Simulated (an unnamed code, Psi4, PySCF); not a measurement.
# C7H8OSi: results and run times by method

C7H8OSi (SMILES C1=CC2C=C[SiH](C=C2)O1) has 17 atoms, and is taken here as neutral and with spin multiplicity 1.

Neighbour distances include: Si–O 1.65 Å, Si–C 1.88 Å, C–O 1.35 Å, C–C 1.33 to 1.52 Å. Single points, run with PySCF 2.14.0.

| Method | Basis | Energy (hartree) | HOMO–LUMO gap (eV) | Dipole (D) | Hardware | Notes |
| --- | --- | --- | --- | --- | --- | --- |
| PBE | def2-SVP (170 functions) | −635.30914 | 3.39 | 1.17 | 8 threads, Intel Xeon 6975P-C (Granite Rapids) | density fitting with def2-universal-jkfit; also forces |
| r²SCAN | def2-SVP (170 functions) | −635.66891 | 3.75 | 1.21 | 8 threads, Arm Neoverse V1 | density fitting with def2-universal-jkfit; also forces |
| HF | def2-QZVPP (766 functions) | −634.38347 | 10.97 | 1.33 | 8 threads, Arm Neoverse V1 | sfX2C; density fitting with cc-pvdz-jkfit |
| B3LYP | 6-31G* (155 functions) | −636.23681 | 5.05 | 1.37 | 8 threads, Intel Xeon Platinum 8488C (Sapphire Rapids) | Cartesian functions; also forces |
| PBE0 | def2-SVPD (251 functions) | −635.39281 | 5.36 | 1.31 | 8 threads, Intel Xeon Platinum 8488C (Sapphire Rapids) | also forces |
| G₀W₀@PBE0 | ANO-RCC-VDZP (170 functions) | – | 9.20 | – | 8 threads, Intel Xeon 6975P-C (Granite Rapids) | sfX2C |

No ratio to PBE/def2-SVP is drawn for the higher levels, since the runs differ in hardware or settings. The GW gap is that between quasiparticle levels.

Another geometry was used too. Neighbour distances include: Si–O 1.65 Å, Si–C 1.88 Å, C–O 1.35 Å, C–C 1.33 to 1.52 Å. No bond of normal length joins C7H7OSi and H, which come within 1.41 Å. The geometry need not be a minimum. Single points, computed with the unnamed code. Settings: cc-pVDZ (170 functions). Each run used 8 threads of an Intel Xeon Platinum 8488C (Sapphire Rapids).

| Method | Energy (hartree) | Correlation energy (hartree) | Dipole (D) | Wall time | Notes |
| --- | --- | --- | --- | --- | --- |
| HF | −633.47220 | – | 1.61 | 1.3 s | also forces |
| r²SCAN50 | −635.91739 | – | 1.48 | 2.9 s | also forces |
| MP2 | −634.66626 | −1.19406 | – | 3.0 s | 13 frozen orbitals; also forces |
| RPA@PBE | −635.28412 | −1.88960 | – | 2.5 s | 13 frozen orbitals |

On like hardware and at like settings, MP2 took about as long as r²SCAN50. No ratio to r²SCAN50 is drawn for RPA@PBE, since the runs differ in settings.

Neighbour distances include: Si–O 1.65 Å, Si–C 1.88 Å, C–O 1.35 Å, C–C 1.33 to 1.52 Å. Single points with forces, run with the unnamed code.

| Method | Basis | Energy (hartree) | Correlation energy (hartree) | HOMO–LUMO gap (eV) | Dipole (D) | Wall time | Hardware | Notes |
| --- | --- | --- | --- | --- | --- | --- | --- | --- |
| PBE | cc-pVDZ (170 functions) | −635.66154 | – | 3.35 | 1.12 | 1.1 s | 8 threads, Intel Xeon Platinum 8375C (Ice Lake) | density fitting |
| BCCD | pcseg-0 (101 functions) | −633.69021 | −0.84461 | – | – | 6.6 s | 8 threads, Intel Xeon 6975P-C (Granite Rapids) | 13 frozen orbitals; scalar-relativistic |

No cost ratio is given, since the runs differ in hardware and settings.

The geometry is the same as just above. Single points, run with Psi4 1.11. Settings: density fitting. Each run used 1 thread of an Intel Xeon Platinum 8488C (Sapphire Rapids).

| Method | Basis | Energy (hartree) | Correlation energy (hartree) | HOMO–LUMO gap (eV) | Dipole (D) | Notes |
| --- | --- | --- | --- | --- | --- | --- |
| XLYP-D3(BJ) | def2-SVPD (251 functions) | −636.23765 | – | 3.35 | 1.23 | also forces |
| B3LYP | def2-TZVPPD (483 functions) | −636.41259 | – | 4.90 | 1.24 |  |
| MP3 | 3-21G (101 functions) | −631.52289 | −0.81001 | – | – | 13 frozen orbitals; DKH3; density fitting for correlation |

No ratio to XLYP-D3(BJ)/def2-SVPD is drawn for B3LYP/def2-TZVPPD or MP3/3-21G, since the runs differ in settings.

The B3LYP/def2-TZVPPD run was launched with `psi4 job.inp job.out -n 1`.

Each time is the wall time of a single run on a host shared with other jobs, which makes it rough. The unnamed code was a development build of December 2026, and later builds may differ in speed. Unless noted, its times include a search for a lower state from other starts. The results hold for the settings shown, and need not be converged.
